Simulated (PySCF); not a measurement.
# How long does PBE0 take for C5H10O2?

C5H10O2 (SMILES CCC(C)OC=O) has 17 atoms, and is taken here as neutral and with spin multiplicity 1. An NMR calculation at the PBE0/def2-SVP level (148 basis functions) needed 14 s in PySCF, on 1 thread of an Intel Xeon Platinum 8488C (Sapphire Rapids). Every run below took under a minute.

Neighbour distances: C–O 1.20 to 1.44 Å, C–C 1.52 to 1.53 Å, C–H 1.09 to 1.11 Å. NMR calculations, computed with PySCF 2.14.0 (with in-house routines). Settings: density fitting. Hardware for each run: 1 thread of an Intel Xeon Platinum 8488C (Sapphire Rapids).

| Method | Basis | Mean C shielding (ppm) | Mean H shielding (ppm) | HOMO–LUMO gap (eV) | Wall time |
| --- | --- | --- | --- | --- | --- |
| PBE0 | def2-SVP (148 functions) | 138.1 | 29.62 | 8.50 | 14 s |
| X3LYP | 6-31++G** (186 functions) | 135.6 | 29.54 | 7.79 | 21 s |

No cost ratio is given, since the runs differ in settings.

Each time is the wall time of a single run on a shared host, where other jobs can slow it. The results hold for the settings shown, and need not be converged.
